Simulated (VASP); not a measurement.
# How long does r²SCAN take for Os?

The system is a slab of composition Os. A run at the r²SCAN level (1 atom, 7×7×1 k mesh) finished in 2.6 min in VASP, with 1 MPI rank on an Intel Xeon Platinum 8375C (Ice Lake). Every run below took under five minutes.

Cell: 1 atom, edges of 3.288, 3.288 and 14.000 Å, angles of 90°, 90° and 120°. Single point with populations, computed with VASP 6.6.1. Settings: plane waves to 520 eV with PAW (Os); a 7×7×1 k mesh; spin-polarised; total moment held. r²SCAN took 2.6 min with 1 MPI rank on an Intel Xeon Platinum 8375C (Ice Lake). Result: net moment 3.16 μB.

The time of r²SCAN includes a first step with PBE, which took 15 s.

Another structure of this composition: 1 atom, edges of 3.069, 3.069 and 14.000 Å, angles of 90°, 90° and 120°. Single point with populations and fields on a grid, run with VASP 6.6.1. Settings: plane waves to 520 eV with PAW (Os); a 7×7×1 k mesh; spin-polarised; total moment held. PBEsol took 50 s with 1 MPI rank on an AMD EPYC 7R13 (Zen 3). Result: net moment 1.06 μB.

Each step of the r²SCAN run was launched with `mpirun -np 1 vasp_std > vasp.out`.

Times are wall-clock times, each measured once on a shared host, where other jobs can slow it. Results belong to these settings; their convergence is not shown here.
